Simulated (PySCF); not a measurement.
# How long does B97-2 take for C3H6BFO2?

C3H6BFO2 (SMILES CC=C(F)B(O)O) has 13 atoms, and is taken here as neutral and with spin multiplicity 1. An NMR calculation at the B97-2/pcSseg-1 level (149 basis functions) finished in 17 s in PySCF, on 1 thread of an Arm Neoverse V2.

Neighbour distances include: C–F 1.38 Å, B–O 1.35 to 1.36 Å, C–C 1.33 to 1.49 Å, B–C 1.58 Å. NMR calculations, computed with PySCF 2.14.0 (with in-house routines). Settings: pcSseg-1 (149 functions); density fitting. Each run used 1 thread of an Arm Neoverse V2.
- HCTH407 (continuum solvent, dimethylsulfoxide): 10 s; mean C shielding 81.8 ppm, mean H shielding 27.72 ppm, HOMO–LUMO gap 4.65 eV
- B97-2 (continuum solvent, chloroform; also field gradients and fields on a grid): 17 s; mean C shielding 82.4 ppm, mean H shielding 27.90 ppm, HOMO–LUMO gap 6.44 eV

No cost ratio is given, since the runs differ in settings.

Each time is the wall time of a single run on a shared host, where other jobs can slow it. The results hold for the settings shown, and need not be converged.
